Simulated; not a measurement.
# C5H7N: results and run times by method

C5H7N (SMILES C#CC1(N)CC1) has 13 atoms, and is taken here as neutral and with spin multiplicity 1. A run at the CCSD(T)/def2-SVP level (119 basis functions) needed 28 s, on 2 threads of an Intel Xeon at 2.5 GHz (Skylake/Cascade Lake).

Neighbour distances: C–N 1.43 Å, C–C 1.21 to 1.51 Å, N–H 1.02 Å, C–H 1.07 to 1.09 Å. Single points, computed with an electronic-structure code. Each one ran with 2 threads of an Intel Xeon at 2.5 GHz (Skylake/Cascade Lake).

| Method | Basis | Energy (hartree) | Correlation energy (hartree) | Wall time | Notes |
| --- | --- | --- | --- | --- | --- |
| MP2 | def2-TZVPP (284 functions) | −248.86831 | −1.01525 | 19 s | 6 frozen orbitals |
| CCSD(T) | def2-SVP (119 functions) | −248.49113 | −0.91361 | 28 s | 6 frozen orbitals |

No cost ratio is given, since the runs differ in settings.

Another geometry was used too. Neighbour distances: C–N 1.44 Å, C–C 1.20 to 1.51 Å, N–H 1.01 Å, C–H 1.05 to 1.08 Å. Single point, computed with an electronic-structure code. Settings: def2-SVP (119 functions); no search from other starts. r²SCAN-D4 took 3.9 s on 2 threads of an Intel Xeon at 2.5 GHz (Skylake/Cascade Lake). Result: energy −249.05341 hartree, HOMO–LUMO gap 6.38 eV.

The CCSD(T)/def2-SVP run was launched with `dft run input.yaml --threads 2 --pin off --max-ram 5220MiB --events-out events.jsonl --progress --plain --runs-dir runs`.

Times are wall-clock times, each measured once on a shared host, where other jobs can slow it. The program was a development build of December 2026, and later builds may differ in speed. Unless noted, its times include a search for a lower state from other starts. The results hold for the settings shown, and need not be converged.
